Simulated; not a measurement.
# What PBE and PBE0 cost for C9H7NO2Ru

C9H7NO2Ru has 20 atoms, and is taken here with a charge of −1 and with spin multiplicity 2. A run at the PBE0-D4/def2-TZVP level (454 basis functions) needed 1.8 min, on 4 threads of an Arm Neoverse V2. Every run below took under five minutes.

Neighbour distances include: Ru–C 1.86 to 2.28 Å, C–O 1.15 Å, C–N 1.17 Å, C–C 1.42 to 1.49 Å. Single points, computed with an electronic-structure code. Settings: def2-TZVP (454 functions); unrestricted; no search from other starts; core potential. Hardware for each run: 4 threads of an Arm Neoverse V2.

| Method | Energy (hartree) | Wall time | Notes |
| --- | --- | --- | --- |
| PBE-D4 | −647.01764 | 35 s | started from an earlier run |
| r²SCAN-D4 | −647.36389 | 71 s | started from an earlier run |
| PBE0-D4 | −646.96481 | 1.8 min |  |

No ratio to PBE-D4 is drawn for r²SCAN-D4 or PBE0-D4, because of different settings or a start from an earlier run. The highest filled level lies above zero in at least one run, where the extra charge is then held only by the finite basis.

The PBE0-D4 run was launched with `dft run in.yaml --threads 4 --pin off --events-out ev --progress --plain --max-ram 6963MiB`.

Times are wall-clock times, each measured once on a shared host, where other jobs can slow it. The program was a development build of December 2026, and later builds may differ in speed. Results belong to these settings; their convergence is not shown here.
